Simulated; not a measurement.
# What HF and r²SCAN cost for CH3ClSiSn

CH3ClSiSn has 7 atoms, and is taken here as neutral and with spin multiplicity 1. A run at the r²SCAN-D4/def2-SVP level (91 basis functions) needed 3.6 s, on 1 thread of an Arm Neoverse V1. Every run below took under ten seconds.

Neighbour distances include: Sn–Cl 2.61 Å, Sn–Si 2.99 Å, Sn–C 2.38 Å, Si–Cl 2.34 Å. Single points, computed with an electronic-structure code. Each run used 1 thread of an Arm Neoverse V1.

| Method | Basis | Energy (hartree) | Wall time | Notes |
| --- | --- | --- | --- | --- |
| r²SCAN-D4 | def2-SVP (91 functions) | −1003.63619 | 3.6 s | no search from other starts; core potential |
| HF | STO-3G (53 functions) | −6742.61525 | 0.89 s |  |

No cost ratio is given, since the runs differ in settings.

The r²SCAN-D4/def2-SVP run was launched with `dft run input.yaml --threads 1 --pin off --max-ram 2610MiB --events-out events.jsonl --progress --plain --runs-dir runs`.

Times are wall-clock times, each measured once on a shared host, where other jobs can slow it. The program was a development build of December 2026, and later builds may differ in speed. Unless noted, its times include a search for a lower state from other starts. Results belong to these settings; their convergence is not shown here.
